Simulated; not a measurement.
# Timings for C6H5NSe: HF and r²SCAN

C6H5NSe (SMILES C#Cc1ccc(N)[se]1) has 13 atoms, and is taken here as neutral and with spin multiplicity 1. A run at the r²SCAN-D4/def2-SVP level (155 basis functions) took 2.7 s, on 4 threads of an Arm Neoverse V1. Every run below took under ten seconds.

Neighbour distances include: C–Se 1.88 to 1.90 Å, C–N 1.38 Å, C–C 1.20 to 1.41 Å, N–H 1.01 Å. Single points, run with an electronic-structure code. Each one ran with 4 threads of an Arm Neoverse V1.

| Method | Basis | Energy (hartree) | Wall time | Notes |
| --- | --- | --- | --- | --- |
| r²SCAN-D4 | def2-SVP (155 functions) | −2687.19455 | 2.7 s | no search from other starts |
| HF | STO-3G (58 functions) | −2654.50796 | 0.32 s |  |

No cost ratio is given, since the runs differ in settings.

The r²SCAN-D4/def2-SVP run was launched with `dft run input.yaml --threads 4 --pin off --max-ram 7830MiB --events-out events.jsonl --progress --plain --runs-dir runs`.

Times are wall-clock times, each measured once on a shared host, where other jobs can slow it. The times of the program are those of a development build of December 2026. Unless noted, its times include a search for a lower state from other starts. Results belong to these settings; their convergence is not shown here.
